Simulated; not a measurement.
# What PBE and CCSD(T) cost for CCl2I

CCl2I has 4 atoms, and is taken here with a charge of +1 and with spin multiplicity 1. A run at the CCSD(T)/def2-TZVPP level (165 basis functions) needed 2.1 min, on 2 threads of an AMD EPYC 7R13 (Zen 3). Every run below took under five minutes.

Neighbour distances: I–Cl 2.34 Å, C–I 1.98 Å. Single points, run with an electronic-structure code. Settings: def2-TZVPP (165 functions); core potential. Each one ran with 2 threads of an AMD EPYC 7R13 (Zen 3).

| Method | Energy (hartree) | Correlation energy (hartree) | HOMO–LUMO gap (eV) | Wall time | Notes |
| --- | --- | --- | --- | --- | --- |
| PBE-D4 | −1255.24477 | – | – | 9.5 s |  |
| r²SCAN-D4 | −1255.68590 | – | – | 14 s |  |
| B3LYP-D4 | −1255.77795 | – | – | 4.0 s |  |
| PBE0-D4 | −1255.31068 | – | 2.12 | 3.9 s |  |
| ωB97M-V | −1255.55906 | – | – | 13 s |  |
| CCSD(T) | −1254.01780 | −1.08986 | – | 2.1 min | 15 frozen orbitals |

With matching settings and hardware, r²SCAN-D4 took about 1.5 times as long as PBE-D4, ωB97M-V about 1.3 times and CCSD(T) about 13 times.

The CCSD(T) run was launched with `dft run in.yaml --threads 2 --pin off --events-out ev --progress --plain --max-ram 4352MiB`.

Each time is the wall time of a single run on a shared host, where other jobs can slow it. The program was a development build of December 2026, and later builds may differ in speed. Unless noted, its times include a search for a lower state from other starts. The results hold for the settings shown, and need not be converged.
